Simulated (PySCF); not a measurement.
# AlPBr3: results and run times by method

AlPBr3 has 5 atoms, and is taken here with a charge of +1 and with spin multiplicity 1. An NMR calculation at the PBE0/pcSseg-1 level (171 basis functions) finished in 27 s in PySCF, on 1 thread of an Arm Neoverse V1. Every run below took under a minute.

Neighbour distances: P–Br 2.17 to 2.56 Å, Al–Br 2.52 Å. NMR calculation, run with PySCF 2.14.0 (with in-house routines). Settings: pcSseg-1 (171 functions); density fitting. PBE0 took 27 s on 1 thread of an Arm Neoverse V1. Result: HOMO–LUMO gap 3.79 eV.

The geometry is the same as above. Single point, run with PySCF 2.14.0 (with in-house routines). Settings: def2-TZVP (218 functions); density fitting. ωB97X-D3(BJ) took 20 s on 1 thread of an Arm Neoverse V1. Result: energy −8305.84562 hartree, HOMO–LUMO gap 7.70 eV.

Times are wall-clock times, each measured once on a host shared with other jobs, which makes it rough. Results belong to these settings; their convergence is not shown here.
